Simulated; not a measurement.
# What LDA and CCSD(T) cost for C3HF5

C3HF5 (SMILES FC(F)=C(F)C(F)F) has 9 atoms, and is taken here as neutral and with spin multiplicity 1. A run at the CCSD(T)/def2-TZVPP level (262 basis functions) needed 2.2 min, on 4 threads of an AMD EPYC 9R45 (Zen 5). Every run below took under five minutes.

Neighbour distances: C–F 1.30 to 1.35 Å, C–C 1.33 to 1.48 Å, C–H 1.09 Å. Single points, computed with an electronic-structure code. Each one ran with 4 threads of an AMD EPYC 9R45 (Zen 5).

| Method | Basis | Energy (hartree) | Correlation energy (hartree) | HOMO–LUMO gap (eV) | Dipole (D) | Wall time | Notes |
| --- | --- | --- | --- | --- | --- | --- | --- |
| LDA | def2-TZVPP (262 functions) | −610.17268 | – | 5.27 | – | 0.50 s |  |
| BLYP-D4 | def2-TZVPP (262 functions) | −614.29571 | – | 5.34 | – | 0.75 s |  |
| B97M-V | def2-TZVPP (262 functions) | −614.17524 | – | 6.05 | – | 2.6 s |  |
| r²SCAN-D4 | def2-TZVPP (262 functions) | −614.08878 | – | 5.85 | 1.89 | 1.6 s | also forces |
| HF | def2-TZVP (254 functions) | −611.58998 | – | – | 2.16 | 1.3 s | also forces |
| CAM-B3LYP-D4 | def2-TZVPP (262 functions) | −614.19225 | – | 10.37 | – | 1.4 s |  |
| HSE06-D4 | def2-TZVPP (262 functions) | −613.72678 | – | 7.01 | – | 1.3 s |  |
| PBE0-D4 | def2-TZVPP (262 functions) | −613.75246 | – | 7.80 | – | 1.1 s |  |
| PBE-QIDH | def2-TZVPP (262 functions) | −613.66264 | – | – | – | 2.3 s | 8 frozen orbitals |
| MP2 | def2-QZVPP (486 functions) | −613.46347 | −1.84667 | – | – | 8.5 s | 8 frozen orbitals |
| RPA@PBE | def2-TZVPP (262 functions) | −614.03781 | −2.55012 | – | – | 2.2 s | 8 frozen orbitals |
| CCSD(T) | def2-TZVPP (262 functions) | −613.35698 | −1.76659 | – | – | 2.2 min | 8 frozen orbitals |

With matching settings and hardware, PBE-QIDH/def2-TZVPP took about 0.87 times as long as B97M-V/def2-TZVPP, RPA@PBE/def2-TZVPP about 0.85 times and CCSD(T)/def2-TZVPP about 49 times. A ratio under one can come from fewer iterations or a quieter host. No ratio to B97M-V/def2-TZVPP is drawn for MP2/def2-QZVPP, since the runs differ in settings.

The CCSD(T)/def2-TZVPP run was launched with `dft run in.yaml --threads 4 --pin off --events-out ev --progress --plain --max-ram 11315MiB`.

Times are wall-clock times, each measured once on a shared host, where other jobs can slow it. The program was a development build of December 2026, and later builds may differ in speed. Unless noted, its times include a search for a lower state from other starts. The results hold for the settings shown, and need not be converged.
